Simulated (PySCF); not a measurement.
# Timings for C6H11PSe: ωB97X-D and PBE0

C6H11PSe (SMILES CC1=C(C)[PH](=[Se])CC1) has 19 atoms, and is taken here as neutral and with spin multiplicity 1. An NMR calculation at the PBE0/pcSseg-1 level (222 basis functions) needed 74 s in PySCF, on 1 thread of an Arm Neoverse N1.

Neighbour distances include: P–Se 2.09 Å, C–P 1.82 to 1.84 Å, C–C 1.35 to 1.53 Å, P–H 1.43 Å. NMR calculations, computed with PySCF 2.14.0 (with in-house routines). Settings: pcSseg-1 (222 functions); density fitting. Each one ran with 1 thread of an Arm Neoverse N1.

| Method | Mean C shielding (ppm) | Mean H shielding (ppm) | HOMO–LUMO gap (eV) | Wall time | Notes |
| --- | --- | --- | --- | --- | --- |
| PBE0 | 119.0 | 28.59 | 6.13 | 74 s | continuum solvent, methanol |
| ωB97X-D | 119.1 | 28.90 | 8.96 | 98 s |  |

No ratio is drawn from the two times, since the runs differ in settings.

Each time is the wall time of a single run on a shared host, where other jobs can slow it. The results hold for the settings shown, and need not be converged.
